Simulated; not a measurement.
# The cost of calculations on Cd3SeS2

The system is a crystal of composition Cd3SeS2. A run at the r²SCAN level (6 atoms, 6×6×4 k mesh) needed 8.1 s, on 4 threads of an Intel Xeon 6975P-C (Granite Rapids), building on an earlier run. Every run below took under ten seconds.

Cell: 6 atoms, space group P3m1, edges of 4.252, 4.252 and 10.428 Å, angles of 90°, 90° and 120°, 27.22 Å³ per atom. Single points, computed with an electronic-structure code. Settings: no spin polarisation. Each one ran with 4 threads of an Intel Xeon 6975P-C (Granite Rapids).

| Method | Basis | k mesh | Gap (eV) | Pressure (GPa) | Wall time | Notes |
| --- | --- | --- | --- | --- | --- | --- |
| PBE | PAW, 420 eV | 6×6×2 | 0.66 | 0.0 | 1.6 s | also forces and stress |
| r²SCAN | PAW, 500 eV | 6×6×4 | 1.11 | – | 8.1 s | started from an earlier run; also analysis of states |

No cost ratio is given, since the runs differ in settings.

The r²SCAN run was launched with `dft run input.yaml --threads 4 --pin off --max-ram 8192MiB --backend cpu --events-out ev --progress --plain --runs-dir out`.

Times are wall-clock times, each measured once on a host shared with other jobs, which makes it rough. The times of the program are those of a development build of December 2026. Gaps are read on the k mesh, which can miss the band edges. Results belong to these settings; their convergence is not shown here.
